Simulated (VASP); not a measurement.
# What PBE and r²SCAN cost for SrGeH2O4

The system is a crystal of composition SrGeH2O4. A run at the r²SCAN level (16 atoms, 4×4×4 k mesh) finished in 11 min in VASP, with 1 MPI rank on an Intel Xeon Platinum 8488C (Sapphire Rapids).

Cell: 16 atoms, space group I-42d, edges of 6.256 Å, angles of 107.2°, 107.2° and 114.1°, 11.72 Å³ per atom. Single points with forces, stress and field gradients, run with VASP 6.6.1. Settings: plane waves to 520 eV with PAW (Ge_d, H, O, Sr_sv); a 4×4×4 k mesh; no spin polarisation. Each run used 1 MPI rank on an Intel Xeon Platinum 8488C (Sapphire Rapids).

| Method | Gap (eV) | Pressure (GPa) | Largest force (eV/Å) | Wall time |
| --- | --- | --- | --- | --- |
| PBE | 4.13 | 0.1 | 0.055 | 4.9 min |
| r²SCAN | 4.68 | −3.8 | 0.336 | 11 min |

No cost ratio is given, since the runs differ in settings. From PBE to r²SCAN the gap goes from 4.13 to 4.68 eV. The time of r²SCAN includes a first step with PBE, which took 3.5 min.

Each step of the r²SCAN run was launched with `mpirun -np 1 vasp_std > vasp.out`.

Each time is the wall time of a single run on a host shared with other jobs, which makes it rough. Gaps are read on the k mesh, which can miss the band edges. The results hold for the settings shown, and need not be converged.
